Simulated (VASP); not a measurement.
# The cost of calculations on IrP

The system is a crystal of composition IrP. A run at the r²SCAN level (2 atoms, 11×11×11 k mesh) finished in 56 s in VASP, with 1 MPI rank on an Intel Xeon Platinum 8481C (Sapphire Rapids). Every run below took under five minutes.

Starting cell: 2 atoms, space group Pm-3m, edges of 3.019 Å, angles of 90°, 13.75 Å³ per atom. Relaxation of cell and atoms, run with VASP 6.6.1. Further output: populations. Settings: plane waves to 500 eV with PAW (Ir, P); an 18×18×18 k mesh; spin-polarised. PBE took 2.8 min with 1 MPI rank on an AMD EPYC (Zen 5). Result: relaxed volume 13.74 Å³/atom, no gap.

Another cell: 2 atoms, space group Pm-3m, edges of 2.958 Å, angles of 90°, 12.94 Å³ per atom. Single point, run with VASP 6.6.1. Settings: plane waves to 550 eV with PAW (Ir, P); an 11×11×11 k mesh; no spin polarisation. r²SCAN took 56 s with 1 MPI rank on an Intel Xeon Platinum 8481C (Sapphire Rapids). Result: no gap, pressure 12.4 GPa.

The time of r²SCAN includes a first step with PBE, which took 14 s.

Each step of the r²SCAN run was launched with `mpirun -np 1 vasp_std > vasp.out`.

Each time is the wall time of a single run on a shared host, where other jobs can slow it. Results belong to these settings; their convergence is not shown here.
